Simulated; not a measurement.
# CH4MgO at 2 levels of theory: results, times and hardware

CH4MgO has 7 atoms, and is taken here as neutral and with spin multiplicity 1. A run at the r²SCAN-D4/def2-SVP level (66 basis functions) took 2.6 s, on 1 thread of an Intel Xeon at 2.5 GHz (Skylake/Cascade Lake). Every run below took under ten seconds.

Neighbour distances: Mg–O 2.16 Å, Mg–C 2.37 Å, C–O 1.14 Å, Mg–H 1.59 to 1.63 Å. No bond of normal length joins CH2MgO, H and H, which come within 0.81 Å. Single points, run with an electronic-structure code. Hardware for each run: 1 thread of an Intel Xeon at 2.5 GHz (Skylake/Cascade Lake).

| Method | Basis | Energy (hartree) | Wall time | Notes |
| --- | --- | --- | --- | --- |
| r²SCAN-D4 | def2-SVP (66 functions) | −315.43881 | 2.6 s | no search from other starts |
| HF | STO-3G (23 functions) | −310.53746 | 0.44 s |  |

No cost ratio is given, since the runs differ in settings.

The r²SCAN-D4/def2-SVP run was launched with `dft run input.yaml --threads 1 --pin off --max-ram 2610MiB --events-out events.jsonl --progress --plain --runs-dir runs`.

Each time is the wall time of a single run on a shared host, where other jobs can slow it. The times of the program are those of a development build of December 2026. Unless noted, its times include a search for a lower state from other starts. The results hold for the settings shown, and need not be converged.
